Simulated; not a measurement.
Timings for CH2GaInS: HF and r²SCAN

CH2GaInS has 6 atoms, and is taken here as neutral and with spin multiplicity 1. A run at the r²SCAN-D4/def2-SVP level (100 basis functions) took 3.9 s, on 1 thread of an Arm Neoverse V2. Every run below took under ten seconds.

Neighbour distances include: In–Ga 3.19 Å, In–S 2.76 Å, Ga–S 2.16 Å, Ga–C 1.99 Å. Single points, run with an electronic-structure code. Each run used 1 thread of an Arm Neoverse V2.

Method     Basis                     Energy (hartree)  HOMO–LUMO gap (eV)  Wall time  Notes
r²SCAN-D4  def2-SVP (100 functions)  −2552.13799       2.45                3.9 s      no search from other starts; core potential
HF         STO-3G (61 functions)     −8015.43901       –                   1.8 s

No cost ratio is given, since the runs differ in settings.

The r²SCAN-D4/def2-SVP run was launched with:
    dft run input.yaml --threads 1 --pin off --max-ram 2610MiB --events-out events.jsonl --progress --plain --runs-dir runs

Each time is the wall time of a single run on a shared host, where other jobs can slow it. The times of the program are those of a development build of December 2026. Unless noted, its times include a search for a lower state from other starts. The results hold for the settings shown, and need not be converged.
